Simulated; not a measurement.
# How long does CCSD(T) take for CH3AlBN?

CH3AlBN has 7 atoms, and is taken here as neutral and with spin multiplicity 1. A run at the CCSD(T)/def2-TZVPP level (177 basis functions) finished in 98 s, on 2 threads of an Intel Xeon Platinum 8259CL (Cascade Lake). Every run below took under five minutes.

Neighbour distances include: Al–N 2.05 Å, Al–C 1.85 Å, Al–B 1.96 Å, B–C 1.40 Å. Single points, computed with an electronic-structure code. Settings: def2-TZVPP (177 functions). Each one ran with 2 threads of an Intel Xeon Platinum 8259CL (Cascade Lake).

| Method | Energy (hartree) | Correlation energy (hartree) | HOMO–LUMO gap (eV) | Wall time | Notes |
| --- | --- | --- | --- | --- | --- |
| PBE-D4 | −361.53711 | – | – | 3.1 s |  |
| r²SCAN-D4 | −361.72316 | – | – | 5.5 s |  |
| B3LYP-D4 | −361.85217 | – | – | 3.4 s |  |
| PBE0-D4 | −361.55509 | – | 2.44 | 4.5 s |  |
| ωB97M-V | −361.75317 | – | – | 12 s |  |
| CCSD(T) | −361.13111 | −0.62243 | – | 98 s | 8 frozen orbitals |

With matching settings and hardware, r²SCAN-D4 took about 1.8 times as long as PBE-D4, ωB97M-V about 3.7 times and CCSD(T) about 32 times. The T1 diagnostic reaches 0.050, so coupled cluster is less dependable here than usual.

The CCSD(T) run was launched with `dft run in.yaml --threads 2 --pin off --events-out ev --progress --plain --max-ram 4352MiB`.

Times are wall-clock times, each measured once on a host shared with other jobs, which makes it rough. The program was a development build of December 2026, and later builds may differ in speed. Unless noted, its times include a search for a lower state from other starts. The results hold for the settings shown, and need not be converged.
